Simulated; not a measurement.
The cost of calculations on CH5AlSSi

CH5AlSSi (SMILES C[Si]#[S][AlH2]) has 9 atoms, and is taken here as neutral and with spin multiplicity 1. A run at the r²SCAN-D4/def2-SVP level (93 basis functions) took 6.6 s, on 2 threads of an Intel Xeon at 2.5 GHz (Skylake/Cascade Lake). Every run below took under ten seconds.

Neighbour distances include: Si–S 2.23 Å, Al–S 2.16 Å, Si–C 1.92 Å, Al–H 1.54 to 1.55 Å. Single points, run with an electronic-structure code. Hardware for each run: 2 threads of an Intel Xeon at 2.5 GHz (Skylake/Cascade Lake).

Method     Basis                    Energy (hartree)  Wall time  Notes
r²SCAN-D4  def2-SVP (93 functions)  −970.80518        6.6 s      no search from other starts
HF         STO-3G (37 functions)    −958.11044        1.1 s

No ratio is drawn from the two times, since the runs differ in settings.

The r²SCAN-D4/def2-SVP run was launched with:
    dft run input.yaml --threads 2 --pin off --max-ram 4350MiB --events-out events.jsonl --progress --plain --runs-dir runs

Each time is the wall time of a single run on a host shared with other jobs, which makes it rough. The program was a development build of December 2026, and later builds may differ in speed. Unless noted, its times include a search for a lower state from other starts. The results hold for the settings shown, and need not be converged.
